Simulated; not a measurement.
# The cost of calculations on GaH3ClF

GaH3ClF has 6 atoms, and is taken here as neutral and with spin multiplicity 1. A geometry optimisation at the BHLYP-D4/def2-mTZVP level (86 basis functions) took 20 s, on 2 threads of an Arm Neoverse V1. Every run below took under a minute.

Neighbour distances at the start: Ga–Cl 2.13 Å, Ga–F 1.72 Å, Ga–H 1.54 Å, H–H 0.71 Å. No bond of normal length joins GaHClF and H2, which come within 2.13 Å. Geometry optimisation, computed with an electronic-structure code. Settings: def2-mTZVP (86 functions). BHLYP-D4 took 20 s on 2 threads of an Arm Neoverse V1. Result: energy −2486.75160 hartree, dipole 2.36 D.

Neighbour distances at the start: Ga–Cl 2.16 Å, Ga–F 1.74 Å, Ga–H 1.56 Å, H–H 0.72 Å. No bond of normal length joins GaHClF and H2, which come within 2.13 Å. Geometry optimisation, computed with an electronic-structure code. Settings: def2-SVP (79 functions). revPBE took 14 s on 1 thread of an Intel Xeon Platinum 8259CL (Cascade Lake). Result: energy −2486.02745 hartree, dipole 1.91 D.

The BHLYP-D4/def2-mTZVP run was launched with `dft run input.yaml --threads 2 --pin off --max-ram 3072MiB --backend cpu --events-out ev --progress --plain --runs-dir out`.

Times are wall-clock times, each measured once on a shared host, where other jobs can slow it. The program was a development build of December 2026, and later builds may differ in speed. Unless noted, its times include a search for a lower state from other starts. The results hold for the settings shown, and need not be converged.
